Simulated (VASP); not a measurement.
# What PBE and r²SCAN cost for SrB2

The system is a crystal of composition SrB2. A run at the r²SCAN level (12 atoms, 6×6×4 k mesh) finished in 53 min in VASP, with 1 MPI rank on an Intel Xeon.

Starting cell: 6 atoms, space group P6_3/mmc, edges of 4.537, 4.537 and 5.660 Å, angles of 90°, 90° and 120°, 16.81 Å³ per atom. Relaxation of cell and atoms, computed with VASP 6.6.1. Settings: plane waves to 500 eV with PAW (B, Sr_sv); a 12×12×8 k mesh; no spin polarisation. PBE took 7.0 min with 1 MPI rank on an Intel Xeon. Result: relaxed volume 16.91 Å³/atom, no gap.

Another cell: 12 atoms, space group P6_3/mmc, edges of 6.516, 6.516 and 10.606 Å, angles of 90°, 90° and 60°, 32.50 Å³ per atom. Single point with forces, stress and fields on a grid, run with VASP 6.6.1. Settings: plane waves to 550 eV with PAW (B, Sr_sv); a 6×6×4 k mesh; no spin polarisation. r²SCAN took 53 min with 1 MPI rank on an Intel Xeon. Result: no gap, pressure −10.9 GPa, largest force 0.104 eV/Å.

The time of r²SCAN includes a first step with PBE, which took 16 min.

Each step of the r²SCAN run was launched with `mpirun -np 1 vasp_std > vasp.out`.

Each time is the wall time of a single run on a shared host, where other jobs can slow it. The results hold for the settings shown, and need not be converged.
